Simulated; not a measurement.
# CH4AlClSi at 2 levels of theory: results, times and hardware

CH4AlClSi (SMILES Cl[Si+]1[CH2][AlH2-]1) has 8 atoms, and is taken here as neutral and with spin multiplicity 1. A run at the r²SCAN-D4/def2-SVP level (88 basis functions) took 6.3 s, on 1 thread of an AMD EPYC (Zen 3).

Neighbour distances include: Si–Cl 2.06 Å, Al–Si 2.50 Å, Si–C 1.89 Å, Al–C 2.04 Å. Single points, computed with an electronic-structure code. Each one ran with 1 thread of an AMD EPYC (Zen 3).

| Method | Basis | Energy (hartree) | Wall time | Notes |
| --- | --- | --- | --- | --- |
| r²SCAN-D4 | def2-SVP (88 functions) | −1032.16229 | 6.3 s | no search from other starts |
| HF | STO-3G (36 functions) | −1018.91433 | 0.84 s |  |

No ratio is drawn from the two times, since the runs differ in settings.

The r²SCAN-D4/def2-SVP run was launched with `dft run input.yaml --threads 1 --pin off --max-ram 2610MiB --events-out events.jsonl --progress --plain --runs-dir runs`.

Each time is the wall time of a single run on a shared host, where other jobs can slow it. The times of the program are those of a development build of December 2026. Unless noted, its times include a search for a lower state from other starts. Results belong to these settings; their convergence is not shown here.
